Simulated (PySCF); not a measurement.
Timings for C9H7NSi: KT2 and PBE0

C9H7NSi (SMILES N#Cc1cccc2c1C=C[SiH2]2) has 18 atoms, and is taken here as neutral and with spin multiplicity 1. An NMR calculation at the PBE0/pcSseg-1 level (229 basis functions) took 53 s in PySCF, on 1 thread of an Arm Neoverse V2. Every run below took under five minutes.

Neighbour distances include: Si–C 1.87 to 1.88 Å, C–N 1.16 Å, C–C 1.35 to 1.47 Å, Si–H 1.49 Å. NMR calculations, run with PySCF 2.14.0 (with in-house routines). Settings: density fitting. Hardware for each run: 1 thread of an Arm Neoverse V2.

Method  Basis                     Mean C shielding (ppm)  Mean H shielding (ppm)  HOMO–LUMO gap (eV)  Wall time  Notes
KT2     pcSseg-2 (501 functions)  50.4                    24.47                   3.38                3.7 min
PBE0    pcSseg-1 (229 functions)  44.9                    24.23                   5.13                53 s       continuum solvent, methanol

No ratio is drawn from the two times, since the runs differ in settings.

Times are wall-clock times, each measured once on a host shared with other jobs, which makes it rough. Results belong to these settings; their convergence is not shown here.
